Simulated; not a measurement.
# The cost of calculations on LuC

The system is a crystal of composition LuC. A run at the r²SCAN level (2 atoms, 12×12×10 k mesh) needed 9.4 s, on 2 threads of an Arm Neoverse V2. Every run below took under five minutes.

Cell: 2 atoms, space group P-6m2, edges of 3.473, 3.473 and 2.950 Å, angles of 90°, 90° and 120°, 15.40 Å³ per atom. Single points with forces, stress and populations, run with an electronic-structure code. Settings: a 12×12×10 k mesh; no spin polarisation. Each one ran with 2 threads of an Arm Neoverse V2.
- LDA (plane waves to 420 eV with PAW): 3.9 s; no gap, pressure −8.7 GPa
- PBEsol (plane waves to 420 eV with PAW): 3.9 s; no gap, pressure −4.8 GPa
- r²SCAN (plane waves to 500 eV with PAW; also fields on a grid): 9.4 s; no gap, pressure −1.8 GPa

No ratio to LDA is drawn for r²SCAN, since the runs differ in settings.

Starting cell: 2 atoms, space group P-6m2, edges of 3.406, 3.406 and 3.053 Å, angles of 90°, 90° and 120°, 15.34 Å³ per atom. Relaxation at fixed volume, computed with an electronic-structure code. Settings: plane waves to 500 eV with PAW; a 12×12×12 k mesh; no spin polarisation. r²SCAN took 2.0 min on 2 threads of an Arm Neoverse N1. Result: no gap.

The r²SCAN (single point) run was launched with `dft run input.yaml --threads 2 --pin off --max-ram 2662MiB --backend cpu --events-out ev --progress --plain --runs-dir out`.

Each time is the wall time of a single run on a host shared with other jobs, which makes it rough. The program was a development build of December 2026, and later builds may differ in speed. Results belong to these settings; their convergence is not shown here.
